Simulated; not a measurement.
# NbOBr3: results and run times by method

The system is a crystal of composition NbOBr3. A run at the r²SCAN level (20 atoms, 6×2×2 k mesh) finished in 63 s, on 1 thread of an AMD EPYC 9R45 (Zen 5). Every run below took under five minutes.

Cell: 20 atoms, space group P2_1/c, edges of 3.939, 11.937 and 12.543 Å, angles of 90°, 107.8° and 90°, 28.08 Å³ per atom. Single points with forces, stress, populations and field gradients, run with an electronic-structure code. Settings: a 6×2×2 k mesh; no spin polarisation. Each one ran with 1 thread of an AMD EPYC 9R45 (Zen 5).

| Method | Basis | Gap (eV) | Pressure (GPa) | Largest force (eV/Å) | Wall time | Notes |
| --- | --- | --- | --- | --- | --- | --- |
| PBE | PAW, 420 eV | 1.97 | 0.2 | 0.365 | 36 s | also fields on a grid |
| r²SCAN | PAW, 500 eV | 2.27 | −1.3 | 0.621 | 63 s |  |

No ratio is drawn from the two times, since the runs differ in settings.

The r²SCAN run was launched with `dft run input.yaml --threads 1 --pin off --max-ram 2560MiB --backend cpu --events-out ev --progress --plain --runs-dir out`.

Times are wall-clock times, each measured once on a host shared with other jobs, which makes it rough. The program was a development build of December 2026, and later builds may differ in speed. Gaps are read on the k mesh, which can miss the band edges. The results hold for the settings shown, and need not be converged.
